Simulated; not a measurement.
Timings for C4H3N3S: r²SCAN, CCSD(T) and more

C4H3N3S (SMILES N#Cc1sncc1N) has 11 atoms, and is taken here as neutral and with spin multiplicity 1. A run at the CCSD(T)/def2-SVP level (131 basis functions) needed 23 s, on 4 threads of an Arm Neoverse V1.

Neighbour distances include: N–S 1.66 Å, C–S 1.75 Å, C–N 1.16 to 1.37 Å, C–C 1.40 to 1.44 Å. Single points, computed with an electronic-structure code. Hardware for each run: 4 threads of an Arm Neoverse V1.

Method   Basis                       Energy (hartree)  Correlation energy (hartree)  Wall time  Notes
MP2      def2-TZVPP (301 functions)  −715.57612        −1.38661                      11 s       12 frozen orbitals
CCSD(T)  def2-SVP (131 functions)    −714.88617        −1.20593                      23 s       12 frozen orbitals

No cost ratio is given, since the runs differ in settings.

Another geometry was used too. Neighbour distances include: N–S 1.62 Å, C–S 1.74 Å, C–N 1.15 to 1.36 Å, C–C 1.39 to 1.42 Å. Single point, run with an electronic-structure code. Settings: def2-SVP (131 functions); no search from other starts. r²SCAN-D4 took 1.9 s on 4 threads of an Arm Neoverse V1. Result: energy −716.08288 hartree.

The CCSD(T)/def2-SVP run was launched with:
    dft run input.yaml --threads 4 --pin off --max-ram 7830MiB --events-out events.jsonl --progress --plain --runs-dir runs

Times are wall-clock times, each measured once on a shared host, where other jobs can slow it. The program was a development build of December 2026, and later builds may differ in speed. Unless noted, its times include a search for a lower state from other starts. The results hold for the settings shown, and need not be converged.
